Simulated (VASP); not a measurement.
# Timings for Mg13Cd3O16: PBEsol and HSE06

The system is a periodic cell of composition Mg13Cd3O16. A run at the HSE06 level (64 atoms, 1×1×1 k mesh) needed 21 min in VASP, with 1 MPI rank on a virtual AMD Turin.

Cell: 64 atoms, space group P1, edges of 8.659 Å, angles of 90°, 10.14 Å³ per atom. Single points with forces and stress, computed with VASP 6.6.1. Settings: plane waves to 520 eV with PAW (Cd, Mg, O); no spin polarisation.
- PBEsol (1×1×1 shifted mesh; symmetry off; also fields on a grid): 20 min with 1 MPI rank on an Intel Xeon 6975P-C (Granite Rapids); gap 3.43 eV, pressure 0.1 GPa, largest force 0.124 eV/Å
- HSE06 (1×1×1 mesh; PRECFOCK = Fast): 21 min with 1 MPI rank on a virtual AMD Turin; gap 4.00 eV, pressure −0.9 GPa, largest force 0.147 eV/Å

No cost ratio is given, since the runs differ in hardware and settings. The time of HSE06 includes a first step with PBE, which took 2.5 min. A busy host probably lengthened the run of HSE06.

Each step of the HSE06 run was launched with `mpirun -np 1 vasp_gam > vasp.out`.

Times are wall-clock times, each measured once on a host shared with other jobs, which makes it rough. Gaps are read on the k mesh, which can miss the band edges. The 1×1×1 mesh is coarse, and a denser one would cost more. Results belong to these settings; their convergence is not shown here.
